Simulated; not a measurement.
# C3H10Si: results and run times by method

C3H10Si has 14 atoms, and is taken here with a charge of +1 and with spin multiplicity 2. A run at the B2PLYP/aug-cc-pVTZ level (418 basis functions) finished in 2.4 min, on 4 threads of an Arm Neoverse V1. Every run below took under five minutes.

Neighbour distances: Si–C 1.88 Å, C–C 1.52 to 1.53 Å, Si–H 1.49 Å, C–H 1.09 to 1.10 Å. Single point with forces, computed with an electronic-structure code. Settings: def2-TZVPP (275 functions); unrestricted. B3LYP-D4 took 18 s on 4 threads of an Arm Neoverse V1. Result: energy −409.54357 hartree.

Another geometry was used too. Neighbour distances: Si–C 1.73 Å, C–C 1.40 Å, Si–H 1.37 Å, C–H 1.01 Å. The geometry need not be a minimum. Single point with forces, computed with an electronic-structure code. Settings: aug-cc-pVTZ (418 functions); unrestricted. B2PLYP (8 frozen orbitals) took 2.4 min on 4 threads of an Arm Neoverse V1. Result: energy −409.15796 hartree.

The B2PLYP/aug-cc-pVTZ run was launched with `dft run in.yaml --threads 4 --pin off --events-out ev --progress --plain --max-ram 10444MiB`.

Each time is the wall time of a single run on a shared host, where other jobs can slow it. The program was a development build of December 2026, and later builds may differ in speed. Unless noted, its times include a search for a lower state from other starts. Results belong to these settings; their convergence is not shown here.
